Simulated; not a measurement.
# The cost of calculations on Si24C23

The system is a supercell of composition Si24C23 with a charge of +1 per cell. A run at the r²SCAN level (47 atoms, 4×3×2 k mesh) finished in 4.4 min, on 4 threads of an Arm Neoverse V2.

Starting cell: 47 atoms, edges of 7.999 Å, angles of 84.1°, 10.73 Å³ per atom. Relaxation of the atoms, computed with an electronic-structure code. Further output: populations and fields on a grid. Settings: plane waves to 420 eV with PAW; a 3×3×3 k mesh; spin-polarised. PBE took 5.5 min on 4 threads of an Intel Xeon at 2.5 GHz (Skylake/Cascade Lake). Result: gap 0.25 eV, net moment 1.00 μB.

Another structure of this composition: 47 atoms, edges of 6.152, 9.228 and 10.096 Å, angles of 90°, 90° and 120°, 10.56 Å³ per atom. Single point with forces, stress, populations, fields on a grid and field gradients, run with an electronic-structure code. Settings: plane waves to 500 eV with PAW; a 4×3×2 k mesh; spin-polarised. r²SCAN took 4.4 min on 4 threads of an Arm Neoverse V2. Result: no gap, largest force 0.195 eV/Å, net moment 0.50 μB.

The r²SCAN run was launched with `dft run input.yaml --threads 4 --pin off --max-ram 10240MiB --backend cpu --events-out ev --progress --plain --runs-dir out`.

Each time is the wall time of a single run on a shared host, where other jobs can slow it. The times of the program are those of a development build of December 2026. With spin, its times can include a search for a lower state. Gaps lie between the cell's highest filled and lowest empty level on the k mesh. Results belong to these settings; their convergence is not shown here.
